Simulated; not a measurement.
# How long does CCSD(T) take for CH4BF2Ga?

CH4BF2Ga has 9 atoms, and is taken here as neutral and with spin multiplicity 1. A run at the CCSD(T)/def2-TZVPP level (228 basis functions) needed 2.2 min, on 4 threads of an Arm Neoverse V2.

Neighbour distances include: Ga–F 1.76 Å, Ga–C 2.22 Å, Ga–B 2.23 Å, C–F 1.35 Å. Single points, computed with an electronic-structure code. Each run used 4 threads of an Arm Neoverse V2.

| Method | Basis | Energy (hartree) | Correlation energy (hartree) | HOMO–LUMO gap (eV) | Dipole (D) | Wall time | Notes |
| --- | --- | --- | --- | --- | --- | --- | --- |
| LDA | def2-TZVPP (228 functions) | −2185.06588 | – | 3.79 | – | 0.95 s |  |
| revPBE-D4 | def2-TZVPP (228 functions) | −2189.81501 | – | 3.95 | – | 1.6 s |  |
| B97M-V | def2-TZVPP (228 functions) | −2189.59534 | – | 4.32 | – | 7.0 s |  |
| r²SCAN-D4 | def2-TZVPP (228 functions) | −2189.89291 | – | 4.32 | 0.94 | 3.5 s | also forces |
| BHLYP-D4 | def2-TZVPP (228 functions) | −2189.89125 | – | 7.81 | – | 2.6 s |  |
| HSE06-D4 | def2-TZVPP (228 functions) | −2189.48558 | – | 5.13 | – | 2.6 s |  |
| PBE0-D4 | def2-TZVPP (228 functions) | −2189.49866 | – | 5.90 | – | 2.2 s |  |
| B2PLYP | def2-TZVPP (228 functions) | −2189.48892 | – | – | – | 4.2 s | 13 frozen orbitals |
| MP2 | def2-QZVPP (437 functions) | −2188.48952 | −1.31906 | – | – | 16 s | 13 frozen orbitals |
| RPA@PBE | def2-TZVPP (228 functions) | −2188.61404 | −1.57835 | – | – | 3.8 s | 13 frozen orbitals |
| CCSD(T) | def2-TZVPP (228 functions) | −2188.17980 | −1.06184 | – | – | 2.2 min | 13 frozen orbitals |

At the same numerical settings on the same kind of machine, B2PLYP/def2-TZVPP took about 2.7 times as long as revPBE-D4/def2-TZVPP, RPA@PBE/def2-TZVPP about 2.4 times and CCSD(T)/def2-TZVPP about 84 times. No ratio to revPBE-D4/def2-TZVPP is drawn for r²SCAN-D4/def2-TZVPP or MP2/def2-QZVPP, since the runs differ in settings.

The CCSD(T)/def2-TZVPP run was launched with `dft run in.yaml --threads 4 --pin off --events-out ev --progress --plain --max-ram 10444MiB`.

Each time is the wall time of a single run on a shared host, where other jobs can slow it. The program was a development build of December 2026, and later builds may differ in speed. Unless noted, its times include a search for a lower state from other starts. The results hold for the settings shown, and need not be converged.
